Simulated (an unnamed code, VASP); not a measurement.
# Ta12 at 2 levels of theory: results, times and hardware

The system is a slab of composition Ta12. A relaxation of the atoms at the r²SCAN level (12 atoms, 9×9×1 k mesh) finished in 4.4 min in the unnamed code, on 2 threads of an Intel Xeon Platinum 8488C (Sapphire Rapids).

Cell: 12 atoms, edges of 5.748, 5.748 and 21.693 Å, angles of 90°, 90° and 109.5°. Single point with forces, stress and fields on a grid, computed with VASP 6.6.1. Settings: plane waves to 520 eV with PAW (Ta_pv); a 6×6×1 k mesh; no spin polarisation; PBE, with 1 MPI rank on an Intel Xeon 6975P-C (Granite Rapids). Result: no gap.

Another structure of this composition, at the start: 12 atoms, edges of 4.673, 4.673 and 25.493 Å, angles of 90°, 90° and 120°. Relaxation of the atoms, computed with the unnamed code. Further output: fields on a grid. Settings: plane waves to 500 eV with PAW; a 9×9×1 k mesh; no spin polarisation. r²SCAN took 4.4 min on 2 threads of an Intel Xeon Platinum 8488C (Sapphire Rapids). Result: no gap.

The r²SCAN run was launched with `dft run input.yaml --threads 2 --pin off --max-ram 5120MiB --backend cpu --events-out ev --progress --plain --runs-dir out`.

Each time is the wall time of a single run on a host shared with other jobs, which makes it rough. The unnamed code was a development build of December 2026, and later builds may differ in speed. Results belong to these settings; their convergence is not shown here.
